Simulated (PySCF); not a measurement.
Timings for HfH2S2: r²SCAN and TPSSh

HfH2S2 has 5 atoms, and is taken here with a charge of +2 and with spin multiplicity 1. A run at the TPSSh level (78 basis functions) finished in 3.7 s in PySCF, on 2 threads of an Arm Neoverse V2, building on an earlier run.

Neighbour distances: Hf–S 2.30 Å, S–H 1.37 Å. Single points with forces, run with PySCF 2.14.0. Settings: Hf def2-SVP with ECP60, S def2-SVP, H def2-SVP (78 functions); density fitting; started from an earlier run. Each one ran with 2 threads of an Arm Neoverse V2.

Method  Energy (hartree)  HOMO–LUMO gap (eV)  Wall time
r²SCAN  −844.60881        3.18                3.7 s
TPSSh   −844.67352        3.63                3.7 s

No cost ratio is given, because of a start from an earlier run.

The TPSSh run was launched with:
    OMP_NUM_THREADS=2 python run.py

Times are wall-clock times, each measured once on a host shared with other jobs, which makes it rough. Results belong to these settings; their convergence is not shown here.
